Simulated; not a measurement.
# CH7GaMgSi: results and run times by method

CH7GaMgSi has 11 atoms, and is taken here as neutral and with spin multiplicity 1. A run at the CCSD(T)/def2-SVP level (117 basis functions) took 20 s, on 2 threads of an Arm Neoverse V1.

Neighbour distances include: Mg–Ga 2.87 Å, Ga–C 2.31 Å, Mg–Si 2.58 Å, Mg–C 2.28 Å. Single points, computed with an electronic-structure code. Each run used 2 threads of an Arm Neoverse V1.
- MP2 (def2-TZVPP, 251 functions; 16 frozen orbitals): 10 s; energy −2454.46648 hartree, correlation energy −0.74152 hartree
- CCSD(T) (def2-SVP, 117 functions; 16 frozen orbitals): 20 s; energy −2453.82780 hartree, correlation energy −0.57330 hartree

No ratio is drawn from the two times, since the runs differ in settings.

The CCSD(T)/def2-SVP run was launched with `dft run input.yaml --threads 2 --pin off --max-ram 4350MiB --events-out events.jsonl --progress --plain --runs-dir runs`.

Each time is the wall time of a single run on a shared host, where other jobs can slow it. The program was a development build of December 2026, and later builds may differ in speed. Unless noted, its times include a search for a lower state from other starts. Results belong to these settings; their convergence is not shown here.
